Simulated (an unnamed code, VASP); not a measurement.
# Timings for LuI3: PBE, HSE06 and more

The system is a crystal of composition LuI3. A run at the HSE06 level (4 atoms, 4×4×4 k mesh) finished in 2.2 min in the unnamed code, on 2 threads of an Arm Neoverse V1.

Cell: 4 atoms, space group Pm-3m, edges of 5.940 Å, angles of 90°, 52.41 Å³ per atom. Single points with forces and stress, computed with the unnamed code. Settings: no spin polarisation. Each one ran with 2 threads of an Arm Neoverse V1.

| Method | Basis | k mesh | Gap (eV) | Pressure (GPa) | Wall time | Notes |
| --- | --- | --- | --- | --- | --- | --- |
| PBE | PAW, 420 eV | 6×6×6 | 2.29 | 0.0 | 7.7 s |  |
| r²SCAN | PAW, 500 eV | 6×6×6 | 2.67 | −0.3 | 21 s | also populations and fields on a grid |
| HSE06 | PAW, 420 eV | 4×4×4 | 3.23 | −0.2 | 2.2 min | also populations and fields on a grid |

No ratio to PBE is drawn for r²SCAN or HSE06, since the runs differ in settings.

Starting cell: 4 atoms, space group Pm-3m, edges of 5.844 Å, angles of 90°, 49.90 Å³ per atom. Relaxation of cell and atoms, computed with VASP 6.6.1. Settings: plane waves to 660 eV with PAW (I, Lu); a 4×4×4 k mesh; no spin polarisation; r²SCAN+rVV10 with 1 MPI rank on an Intel Xeon. Result: relaxed volume 51.13 Å³/atom, gap 2.62 eV.

r²SCAN+rVV10 includes a first relaxation with PBE.

The HSE06 run was launched with `dft run input.yaml --threads 2 --pin off --max-ram 2662MiB --backend cpu --events-out ev --progress --plain --runs-dir out`.

Times are wall-clock times, each measured once on a host shared with other jobs, which makes it rough. The unnamed code was a development build of December 2026, and later builds may differ in speed. Gaps are read on the k mesh, which can miss the band edges. Results belong to these settings; their convergence is not shown here.
